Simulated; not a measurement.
The cost of calculations on Hf3Si2

Hf3Si2 has 5 atoms, and is taken here as neutral and with spin multiplicity 1. A run at the CCSD(T)/def2-TZVP level (194 basis functions) finished in 2.7 min, on 4 threads of an Arm Neoverse V2, building on an earlier run. Every run below took under five minutes.

Neighbour distances: Hf–Hf 2.73 to 2.79 Å, Hf–Si 2.62 to 2.78 Å, Si–Si 2.26 Å. Single points, computed with an electronic-structure code. Settings: def2-TZVP (194 functions); no search from other starts; core potential; started from an earlier run. Each one ran with 4 threads of an Arm Neoverse V2.

Method        Energy (hartree)  Correlation energy (hartree)  HOMO–LUMO gap (eV)  Dipole (D)  Wall time  Notes
PBE-D4        −722.67615        –                             0.44                5.11        3.9 s      also forces
r²SCAN-D4     −722.86123        –                             0.64                –           8.0 s
BHLYP-D4      −722.48421        –                             3.31                –           8.0 s
CAM-B3LYP-D4  −722.64801        –                             3.86                –           6.0 s
PBE0-D4       −722.57710        –                             1.86                –           6.5 s
CCSD(T)       −721.20386        −1.23285                      –                   –           2.7 min    10 frozen orbitals

No ratio to PBE-D4 is drawn for the higher levels, since the runs differ in settings. The T1 diagnostic reaches 0.067, so coupled cluster is less dependable here than usual.

The CCSD(T) run was launched with:
    dft run in.yaml --threads 4 --pin off --events-out ev --progress --plain --max-ram 4787MiB

Each time is the wall time of a single run on a host shared with other jobs, which makes it rough. The program was a development build of December 2026, and later builds may differ in speed. Results belong to these settings; their convergence is not shown here.
